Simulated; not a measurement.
# Ga2O3 at 3 levels of theory: results, times and hardware

The system is a periodic cell of composition Ga2O3. A run at the HSE06 level (160 atoms, 1×1×1 k mesh) needed 2.3 min, on one NVIDIA H100 GPU and 4 threads of an AMD EPYC 7R13 (Zen 3). Every run below took under five minutes.

Cell: 160 atoms, space group C2/m, edges of 12.456, 12.333 and 11.754 Å, angles of 90°, 103.7° and 90°, 10.96 Å³ per atom. Single points with forces and stress, run with an electronic-structure code. Settings: no spin polarisation. Hardware for each run: one NVIDIA H100 GPU and 4 threads of an AMD EPYC 7R13 (Zen 3).

| Method | Basis | k mesh | Gap (eV) | Pressure (GPa) | Largest force (eV/Å) | Wall time |
| --- | --- | --- | --- | --- | --- | --- |
| PBE | PAW (an earlier set), 420 eV | 1×1×1 shifted | 2.86 | 0.0 | 0.001 | 3.0 s |
| r²SCAN | PAW (an earlier set), 500 eV | 1×1×1 | 2.67 | −8.1 | 0.226 | 3.6 s |
| HSE06 | PAW (an earlier set), 420 eV | 1×1×1 | 3.82 | −7.8 | 0.284 | 2.3 min |

No ratio to PBE is drawn for r²SCAN or HSE06, since the runs differ in settings.

Times are wall-clock times, each measured once on a host shared with other jobs, which makes it rough. Other jobs may have used the GPU too. The times of the program are those of a development build of December 2026. Gaps are read on the k mesh, which can miss the band edges. The results hold for the settings shown, and need not be converged.
